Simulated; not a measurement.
# What PBEsol and ωB97 cost for C2Si

C2Si has 3 atoms, and is taken here with a charge of −1 and with spin multiplicity 2. A run at the ωB97/def2-mTZVP level (60 basis functions) finished in 55 s, on 2 threads of an AMD EPYC 7R13 (Zen 3). Every run below took under a minute.

Neighbour distances: Si–C 1.69 Å, C–C 1.28 Å. Single points, computed with an electronic-structure code. Each one ran with 2 threads of an AMD EPYC 7R13 (Zen 3).
- PBEsol-D4 (def2-SVP, 46 functions; restricted open-shell; also forces): 12 s; energy −364.31105 hartree
- ωB97 (def2-mTZVP, 60 functions; unrestricted): 55 s; energy −365.55965 hartree

No cost ratio is given, since the runs differ in settings.

The ωB97/def2-mTZVP run was launched with `dft run in.yaml --threads 2 --pin off --events-out ev --progress --plain --max-ram 32768MiB --backend cpu`.

Each time is the wall time of a single run on a host shared with other jobs, which makes it rough. The program was a development build of December 2026, and later builds may differ in speed. Unless noted, its times include a search for a lower state from other starts. Results belong to these settings; their convergence is not shown here.
